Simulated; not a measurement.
# How long does r²SCAN take for ZnSeO4?

The system is a crystal of composition ZnSeO4. A relaxation of cell and atoms at the r²SCAN level (12 atoms, 6×6×4 k mesh) finished in 5.7 min, on 1 thread of an Arm Neoverse V1. Every run below took under ten minutes.

Starting cell: 12 atoms, space group Cmcm, edges of 4.992, 4.992 and 6.711 Å, angles of 90°, 90° and 112.4°, 12.89 Å³ per atom. Relaxations of cell and atoms, run with an electronic-structure code. Settings: a 6×6×4 k mesh; no spin polarisation.

| Method | Basis | Relaxed volume (Å³/atom) | Gap (eV) | Wall time | Hardware |
| --- | --- | --- | --- | --- | --- |
| PBE | PAW, 420 eV | 12.90 | 1.98 | 25 s | 1 thread, AMD EPYC 9R45 (Zen 5) |
| r²SCAN | PAW, 500 eV | 12.14 | 2.89 | 5.7 min | 1 thread, Arm Neoverse V1 |

No cost ratio is given, since the runs differ in hardware and settings.

The r²SCAN run was launched with `dft run input.yaml --threads 1 --pin off --max-ram 2560MiB --backend cpu --events-out ev --progress --plain --runs-dir out`.

Times are wall-clock times, each measured once on a shared host, where other jobs can slow it. The program was a development build of December 2026, and later builds may differ in speed. Gaps are read on the k mesh, which can miss the band edges. The results hold for the settings shown, and need not be converged.
